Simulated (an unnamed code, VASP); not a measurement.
# Timings for Zr7GaO15: PBE, HSE06 and more

The system is a supercell of composition Zr7GaO15. A run at the HSE06 level (23 atoms, 1×1×1 shifted k mesh) needed 53 s in the unnamed code, on 8 threads of an Arm Neoverse N1.

Cell: 23 atoms, edges of 7.358 Å, angles of 121°, 121° and 88.2°, 12.05 Å³ per atom. Single points with forces, computed with the unnamed code. Settings: spin-polarised; total moment held. Hardware for each run: 8 threads of an Arm Neoverse N1.

| Method | Basis | k mesh | Gap (eV) | Largest force (eV/Å) | Net moment (μB) | Wall time |
| --- | --- | --- | --- | --- | --- | --- |
| PBE | PAW (an earlier set), 420 eV | 2×2×2 shifted | 0.85 | 0.291 | 1.00 | 15 s |
| r²SCAN | PAW (an earlier set), 500 eV | 1×1×1 shifted | 1.41 | 0.238 | 1.00 | 14 s |
| HSE06 | PAW (an earlier set), 420 eV | 1×1×1 shifted | 2.07 | 0.200 | 1.00 | 53 s |

No ratio to PBE is drawn for r²SCAN or HSE06, since the runs differ in settings. At one k point in this cell, the results of HSE06 may be off.

Another structure of this composition: 23 atoms, edges of 7.511, 6.818 and 7.376 Å, angles of 63.8°, 65.7° and 61.7°, 12.54 Å³ per atom. Single point with forces, stress and populations, run with VASP 6.6.1. Settings: plane waves to 580 eV with PAW (Ga_d, O, Zr_sv); a 1×1×1 k mesh; spin-polarised; total moment held; r²SCANh (PRECFOCK = Fast) on one NVIDIA H100 GPU and 1 MPI rank on an AMD EPYC 7R13 (Zen 3). Result: pressure −7.4 GPa, largest force 0.294 eV/Å, net moment 1.00 μB.

The HSE06 run was launched with `dft run input.yaml --threads 8 --pin off --max-ram 18841MiB --backend cpu --events-out ev --progress --plain --runs-dir out`.

Times are wall-clock times, each measured once on a host shared with other jobs, which makes it rough. The times of the unnamed code are those of a development build of December 2026. With spin, its times can include a search for a lower state. Gaps lie between the cell's highest filled and lowest empty level on the k mesh. The 1×1×1 mesh is coarse, and a denser one would cost more. Results belong to these settings; their convergence is not shown here.
